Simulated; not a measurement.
# The cost of calculations on MgAl2S4

The system is a crystal of composition MgAl2S4. A run at the r²SCAN level (14 atoms, 5×5×5 k mesh) needed 22 s, on 1 thread of an Intel Xeon Platinum 8375C (Ice Lake). Every run below took under a minute.

Cell: 14 atoms, space group Fd-3m, edges of 7.196 Å, angles of 60°, 18.82 Å³ per atom. Single points with forces, stress, populations and field gradients, computed with an electronic-structure code. Settings: a 5×5×5 k mesh; no spin polarisation. Each run used 1 thread of an Intel Xeon Platinum 8375C (Ice Lake).
- PBE (plane waves to 420 eV with PAW; also fields on a grid): 11 s; gap 2.54 eV, pressure 1.7 GPa, largest force 0.050 eV/Å
- r²SCAN (plane waves to 500 eV with PAW): 22 s; gap 2.99 eV, pressure 0.0 GPa, largest force 0.025 eV/Å

No ratio is drawn from the two times, since the runs differ in settings.

The r²SCAN run was launched with `dft run input.yaml --threads 1 --pin off --max-ram 3072MiB --backend cpu --events-out ev --progress --plain --runs-dir out`.

Each time is the wall time of a single run on a host shared with other jobs, which makes it rough. The program was a development build of December 2026, and later builds may differ in speed. Gaps are read on the k mesh, which can miss the band edges. The results hold for the settings shown, and need not be converged.
